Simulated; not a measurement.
# How long does CCSD(T) take for C3H6F2OSi?

C3H6F2OSi (SMILES FC=CCO[SiH2]F) has 13 atoms, and is taken here as neutral and with spin multiplicity 1. A run at the CCSD(T)/def2-SVP level (132 basis functions) needed 22 s, on 4 threads of an Arm Neoverse V1. Every run below took under a minute.

Neighbour distances include: Si–F 1.63 Å, Si–O 1.65 Å, C–F 1.34 Å, C–O 1.42 Å. Single points, run with an electronic-structure code. Each run used 4 threads of an Arm Neoverse V1.

| Method | Basis | Energy (hartree) | Correlation energy (hartree) | Wall time | Notes |
| --- | --- | --- | --- | --- | --- |
| MP2 | def2-TZVPP (312 functions) | −681.36243 | −1.33657 | 6.6 s | 11 frozen orbitals |
| CCSD(T) | def2-SVP (132 functions) | −680.56008 | −1.12388 | 22 s | 11 frozen orbitals |

No cost ratio is given, since the runs differ in settings.

Another geometry was used too. Neighbour distances include: Si–F 1.60 Å, Si–O 1.61 Å, C–F 1.34 Å, C–O 1.40 Å. Single point, computed with an electronic-structure code. Settings: def2-SVP (132 functions); no search from other starts. r²SCAN-D4 took 1.6 s on 4 threads of an Arm Neoverse V1. Result: energy −681.76602 hartree.

The CCSD(T)/def2-SVP run was launched with `dft run input.yaml --threads 4 --pin off --max-ram 7830MiB --events-out events.jsonl --progress --plain --runs-dir runs`.

Times are wall-clock times, each measured once on a shared host, where other jobs can slow it. The program was a development build of December 2026, and later builds may differ in speed. Unless noted, its times include a search for a lower state from other starts. Results belong to these settings; their convergence is not shown here.
